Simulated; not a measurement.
# Ba5S5: results and run times by method

Ba5S5 has 10 atoms, and is taken here as neutral and with spin multiplicity 1. A run at the PBE0-D4/def2-TZVPD level (430 basis functions) needed 12 s, on 4 threads of an AMD EPYC 9R45 (Zen 5). Every run below took under a minute.

Neighbour distances: Ba–Ba 4.14 to 5.02 Å, Ba–S 2.78 to 3.01 Å. Single points, computed with an electronic-structure code. Settings: def2-TZVPD (430 functions); no search from other starts; core potential. Each one ran with 4 threads of an AMD EPYC 9R45 (Zen 5).
- LDA (started from an earlier run): 3.0 s; energy −2111.92830 hartree, HOMO–LUMO gap 1.85 eV
- PBE-D4 (started from an earlier run): 5.5 s; energy −2118.35007 hartree, HOMO–LUMO gap 1.76 eV
- PBE0-D4: 12 s; energy −2118.40875 hartree, HOMO–LUMO gap 3.20 eV

No ratio to PBE-D4 is drawn for PBE0-D4, since the runs differ in settings.

The PBE0-D4 run was launched with `dft run in.yaml --threads 4 --pin off --events-out ev --progress --plain --max-ram 6963MiB`.

Times are wall-clock times, each measured once on a host shared with other jobs, which makes it rough. The program was a development build of December 2026, and later builds may differ in speed. The results hold for the settings shown, and need not be converged.
